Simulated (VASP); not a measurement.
# The cost of calculations on W4RuGe2

The system is a crystal of composition W4RuGe2. A run at the r²SCAN level (7 atoms, 8×8×6 k mesh) needed 12 min in VASP, with 1 MPI rank on an Intel Xeon (Emerald Rapids).

Cell: 7 atoms, space group P-4m2, edges of 4.313, 4.313 and 6.259 Å, angles of 90°, 16.63 Å³ per atom. Single points with forces and stress, run with VASP 6.6.1. Settings: an 8×8×6 k mesh; no spin polarisation. Each run used 1 MPI rank on an Intel Xeon (Emerald Rapids).

| Method | Basis | Gap (eV) | Pressure (GPa) | Largest force (eV/Å) | Wall time |
| --- | --- | --- | --- | --- | --- |
| PBE | PAW (Ge_d, Ru_pv, W_sv), 500 eV | none | 0.3 | 0.014 | 3.5 min |
| r²SCAN | PAW (Ge_d, Ru_pv, W_sv), 550 eV | none | −3.7 | 0.102 | 12 min |

No cost ratio is given, since the runs differ in settings. The time of r²SCAN includes a first step with PBE, which took 3.4 min.

Each step of the r²SCAN run was launched with `mpirun -np 1 vasp_std > vasp.out`.

Times are wall-clock times, each measured once on a host shared with other jobs, which makes it rough. Results belong to these settings; their convergence is not shown here.
